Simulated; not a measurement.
# What PBE and PBE0 cost for C2H7ISn

C2H7ISn has 11 atoms, and is taken here with a charge of −1 and with spin multiplicity 2. A run at the PBE0-D4/def2-TZVPD level (252 basis functions) needed 50 s, on 4 threads of an Intel Xeon at 2.5 GHz. Every run below took under five minutes.

Neighbour distances: Sn–I 2.73 Å, Sn–C 2.15 Å, Sn–H 1.72 Å, C–H 1.10 Å. Single points, run with an electronic-structure code. Settings: def2-TZVPD (252 functions); unrestricted; no search from other starts; core potential. Each one ran with 4 threads of an Intel Xeon at 2.5 GHz.

| Method | Energy (hartree) | Wall time | Notes |
| --- | --- | --- | --- |
| PBE-D4 | −592.37332 | 15 s | started from an earlier run |
| PBE0-D4 | −592.42199 | 50 s |  |
| ωB97X-V | −592.43394 | 2.6 min | started from an earlier run |

No ratio to PBE-D4 is drawn for PBE0-D4 or ωB97X-V, because of different settings or a start from an earlier run. The highest filled level lies above zero in at least one run, where the extra charge is then held only by the finite basis.

The PBE0-D4 run was launched with `dft run in.yaml --threads 4 --pin off --events-out ev --progress --plain --max-ram 4787MiB`.

Times are wall-clock times, each measured once on a host shared with other jobs, which makes it rough. The times of the program are those of a development build of December 2026. The results hold for the settings shown, and need not be converged.
